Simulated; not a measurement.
# What PBE and CCSD(T) cost for C2H5ClOSi

C2H5ClOSi has 10 atoms, and is taken here as neutral and with spin multiplicity 1. A run at the CCSD(T)/def2-TZVPP level (247 basis functions) took 2.1 min, on 4 threads of an Arm Neoverse V1.

Neighbour distances include: Si–Cl 2.05 Å, Si–O 1.65 Å, Si–C 1.86 to 2.26 Å, C–O 1.45 Å. Single points, run with an electronic-structure code. Hardware for each run: 4 threads of an Arm Neoverse V1.

| Method | Basis | Energy (hartree) | Correlation energy (hartree) | HOMO–LUMO gap (eV) | Dipole (D) | Wall time | Notes |
| --- | --- | --- | --- | --- | --- | --- | --- |
| PBE-D4 | def2-TZVPP (247 functions) | −903.77961 | – | 6.05 | 2.25 | 2.5 s | also forces |
| r²SCAN-D4 | def2-TZVPP (247 functions) | −904.15956 | – | 6.73 | 2.32 | 4.9 s | also forces |
| B3LYP-D4 | def2-TZVPP (247 functions) | −904.34776 | – | 8.00 | 2.35 | 4.6 s | also forces |
| PBE0-D4 | def2-TZVPP (247 functions) | −903.85683 | – | 8.44 | – | 3.0 s |  |
| ωB97X-V | def2-TZVPP (247 functions) | −904.13908 | – | 12.92 | – | 8.0 s |  |
| B2PLYP | def2-TZVPP (247 functions) | −903.92604 | – | – | – | 5.5 s | 13 frozen orbitals |
| MP2 | def2-QZVPP (461 functions) | −903.07918 | −0.94542 | – | – | 21 s | 13 frozen orbitals |
| CCSD(T) | def2-TZVPP (247 functions) | −903.06231 | −0.95775 | – | – | 2.1 min | 13 frozen orbitals |

With matching settings and hardware, r²SCAN-D4/def2-TZVPP took about 1.9 times as long as PBE-D4/def2-TZVPP, and B3LYP-D4/def2-TZVPP about 1.8 times. No ratio to PBE-D4/def2-TZVPP is drawn for the other higher levels, since the runs differ in settings.

The CCSD(T)/def2-TZVPP run was launched with `dft run in.yaml --threads 4 --pin off --events-out ev --progress --plain --max-ram 10444MiB`.

Times are wall-clock times, each measured once on a shared host, where other jobs can slow it. The times of the program are those of a development build of December 2026. Unless noted, its times include a search for a lower state from other starts. The results hold for the settings shown, and need not be converged.
